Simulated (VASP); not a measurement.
# How long does HSE06 take for Li12H12?

The system is a slab of composition Li12H12. A run at the HSE06 level (24 atoms, 4×3×1 k mesh) finished in 13 min in VASP, with 4 MPI ranks on an Intel Xeon Platinum 8559C (Emerald Rapids).

Cell: 24 atoms, edges of 2.814, 3.980 and 28.478 Å, angles of 90°. Single points with forces and stress, run with VASP 6.6.1. Settings: no spin polarisation.

| Method | Basis | k mesh | Gap (eV) | Largest force (eV/Å) | Wall time | Hardware | Notes |
| --- | --- | --- | --- | --- | --- | --- | --- |
| PBEsol | PAW (H, Li_sv), 520 eV | 6×4×1 | 2.83 | 0.039 | 11 min | 1 MPI rank, AMD EPYC 7R43 (Zen 3) | also fields on a grid |
| r²SCAN | PAW (H, Li_sv), 720 eV | 4×3×1 | 3.62 | 0.056 | 25 min | 1 MPI rank, Intel Xeon |  |
| HSE06 | PAW (H, Li_sv), 650 eV | 4×3×1 | 4.07 | 0.049 | 13 min | 4 MPI ranks, Intel Xeon Platinum 8559C (Emerald Rapids) | PRECFOCK = Fast |

No ratio to PBEsol is drawn for r²SCAN or HSE06, since the runs differ in hardware and settings. The times of r²SCAN and HSE06 include a first step with PBE, which took 5.3 min and 1.9 min.

Each step of the HSE06 run was launched with `mpirun -np 4 vasp_std > vasp.out`.

Times are wall-clock times, each measured once on a shared host, where other jobs can slow it. Gaps lie between the cell's highest filled and lowest empty level on the k mesh. The results hold for the settings shown, and need not be converged.
